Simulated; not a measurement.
# C2H6ClNZn at 2 levels of theory: results, times and hardware

C2H6ClNZn has 11 atoms, and is taken here as neutral and with spin multiplicity 1. A run at the r²SCAN-D4/def2-SVP level (121 basis functions) finished in 2.8 s, on 2 threads of an Arm Neoverse V2. Every run below took under ten seconds.

Neighbour distances: Zn–Cl 2.22 Å, Zn–N 2.15 Å, C–N 1.24 to 1.44 Å, C–H 1.08 to 1.09 Å. No bond of normal length joins C2H4ClNZn, H and H, which come within 0.83 Å. Single points, run with an electronic-structure code. Hardware for each run: 2 threads of an Arm Neoverse V2.

| Method | Basis | Energy (hartree) | HOMO–LUMO gap (eV) | Wall time | Notes |
| --- | --- | --- | --- | --- | --- |
| r²SCAN-D4 | def2-SVP (121 functions) | −2373.45894 | 1.46 | 2.8 s | no search from other starts |
| HF | STO-3G (48 functions) | −2343.78151 | – | 1.6 s |  |

No cost ratio is given, since the runs differ in settings.

The r²SCAN-D4/def2-SVP run was launched with `dft run input.yaml --threads 2 --pin off --max-ram 5220MiB --events-out events.jsonl --progress --plain --runs-dir runs`.

Times are wall-clock times, each measured once on a host shared with other jobs, which makes it rough. The program was a development build of December 2026, and later builds may differ in speed. Unless noted, its times include a search for a lower state from other starts. The results hold for the settings shown, and need not be converged.
